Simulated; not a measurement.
# How long does HSE06 take for Si16C15Sb?

The system is a supercell of composition Si16C15Sb with a charge of −1 per cell. A run at the HSE06 level (32 atoms, 1×1×1 shifted k mesh) finished in 30 s, on 8 threads of an Arm Neoverse V1, building on an earlier run. Every run below took under a minute.

Cell: 32 atoms, edges of 7.586 Å, angles of 109.5°, 10.50 Å³ per atom. Single points with forces, computed with an electronic-structure code. Settings: a 1×1×1 shifted k mesh; spin-polarised; total moment held. Hardware for each run: 8 threads of an Arm Neoverse V1.

| Method | Basis | Gap (eV) | Largest force (eV/Å) | Net moment (μB) | Wall time | Notes |
| --- | --- | --- | --- | --- | --- | --- |
| LDA | PAW (an earlier set), 420 eV | 0.40 | 0.109 | 2.00 | 3.0 s |  |
| PBE | PAW (an earlier set), 550 eV | 0.70 | 0.022 | 2.00 | 4.5 s |  |
| r²SCAN | PAW (an earlier set), 500 eV | 1.11 | 0.258 | 2.00 | 7.6 s |  |
| HSE06 | PAW (an earlier set), 420 eV | – | 0.164 | – | 30 s | started from an earlier run; also populations, field gradients and analysis of states |

No ratio to PBE is drawn for r²SCAN or HSE06, since the runs differ in settings. At one k point in this cell, the results of HSE06 may be off.

The HSE06 run was launched with `dft run input.yaml --threads 8 --pin off --max-ram 18841MiB --backend cpu --events-out ev --progress --plain --runs-dir out`.

Each time is the wall time of a single run on a shared host, where other jobs can slow it. The program was a development build of December 2026, and later builds may differ in speed. With spin, its times can include a search for a lower state. Gaps lie between the cell's highest filled and lowest empty level on the k mesh. The 1×1×1 mesh is coarse, and a denser one would cost more. Results belong to these settings; their convergence is not shown here.
